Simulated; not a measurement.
# Timings for La36CuO54: PBE, HSE06 and more

The system is a supercell of composition La36CuO54 with a charge of −1 per cell. A run at the HSE06 level (91 atoms, 1×1×1 k mesh) needed 7.1 min, on 8 threads of an Intel Xeon Platinum 8259CL (Cascade Lake), building on an earlier run. Every run below took under ten minutes.

Cell: 91 atoms, edges of 11.822, 11.822 and 12.376 Å, angles of 90°, 90° and 120°, 16.46 Å³ per atom. Single points with forces, computed with an electronic-structure code. Settings: no spin polarisation. Each one ran with 8 threads of an Intel Xeon Platinum 8259CL (Cascade Lake).
- PBE (plane waves to 420 eV with PAW (an earlier set); 2×2×2 shifted mesh; started from an earlier run; also populations and analysis of states): 3.5 min; gap 1.59 eV, largest force 0.070 eV/Å
- r²SCAN (plane waves to 500 eV with PAW (an earlier set); 1×1×1 mesh): 43 s; gap 1.77 eV, largest force 0.038 eV/Å
- HSE06 (plane waves to 420 eV with PAW (an earlier set); 1×1×1 mesh; started from an earlier run; also populations and analysis of states): 7.1 min; gap 2.24 eV, largest force 0.182 eV/Å

No ratio to PBE is drawn for r²SCAN or HSE06, since the runs differ in settings.

The HSE06 run was launched with `dft run input.yaml --threads 8 --pin off --max-ram 19783MiB --backend cpu --events-out ev --progress --plain --runs-dir out`.

Each time is the wall time of a single run on a shared host, where other jobs can slow it. The program was a development build of December 2026, and later builds may differ in speed. Gaps lie between the cell's highest filled and lowest empty level on the k mesh. Results belong to these settings; their convergence is not shown here.
